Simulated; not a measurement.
# The cost of calculations on PHTeS

PHTeS (SMILES SP=[Te]) has 4 atoms, and is taken here as neutral and with spin multiplicity 1. A run at the CCSD(T)/def2-TZVPP level (148 basis functions) finished in 30 s, on 2 threads of an Arm Neoverse V1.

Neighbour distances: P–Te 2.30 Å, P–S 2.11 Å, S–H 1.35 Å. Single points, computed with an electronic-structure code. Settings: core potential. Each run used 2 threads of an Arm Neoverse V1.
- PBE0 (def2-TZVPD, 157 functions; also forces): 4.8 s; energy −1007.96140 hartree, HOMO–LUMO gap 2.86 eV, dipole 0.94 D
- CCSD(T) (def2-TZVPP, 148 functions; 14 frozen orbitals): 30 s; energy −1006.70242 hartree, correlation energy −0.81521 hartree

No ratio is drawn from the two times, since the runs differ in settings.

Another geometry was used too. Neighbour distances: P–Te 2.31 Å, P–S 2.09 Å, S–H 1.33 Å. Single point, computed with an electronic-structure code. Settings: def2-SVP (67 functions); no search from other starts; core potential. r²SCAN-D4 took 1.2 s on 2 threads of an Arm Neoverse V1. Result: energy −1008.00512 hartree.

The CCSD(T)/def2-TZVPP run was launched with `dft run input.yaml --threads 2 --pin off --max-ram 4350MiB --events-out events.jsonl --progress --plain --runs-dir runs`.

Each time is the wall time of a single run on a shared host, where other jobs can slow it. The program was a development build of December 2026, and later builds may differ in speed. Unless noted, its times include a search for a lower state from other starts. Results belong to these settings; their convergence is not shown here.
